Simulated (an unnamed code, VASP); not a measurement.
The cost of calculations on MnIr2Ga

The system is a crystal of composition MnIr2Ga. A relaxation of cell and atoms at the r²SCAN level (4 atoms, 14×14×14 k mesh) finished in 3.7 min in the unnamed code, on 1 thread of an Intel Xeon Platinum 8488C (Sapphire Rapids).

Starting cell: 4 atoms, space group Fm-3m, edges of 4.300 Å, angles of 60°, 14.06 Å³ per atom. Relaxation of cell and atoms, computed with the unnamed code. Further output: populations. Settings: plane waves to 500 eV with PAW; a 14×14×14 k mesh; spin-polarised. r²SCAN took 3.7 min on 1 thread of an Intel Xeon Platinum 8488C (Sapphire Rapids). Result: relaxed volume 13.81 Å³/atom, no gap, net moment 4.11 μB.

The cell is the same as at the start above. Single point with populations, run with VASP 6.6.1. Settings: plane waves to 500 eV with PAW (Ga_d, Ir, Mn_pv); a 6×6×6 k mesh; spin-polarised; PBE. Result: no gap, pressure 0.2 GPa, net moment 4.03 μB.

The r²SCAN run was launched with:
    dft run input.yaml --threads 1 --pin off --max-ram 2560MiB --backend cpu --events-out ev --progress --plain --runs-dir out

Each time is the wall time of a single run on a shared host, where other jobs can slow it. The times of the unnamed code are those of a development build of December 2026. With spin, its times can include a search for a lower state. Some runs may not have reached the lowest state. The results hold for the settings shown, and need not be converged.
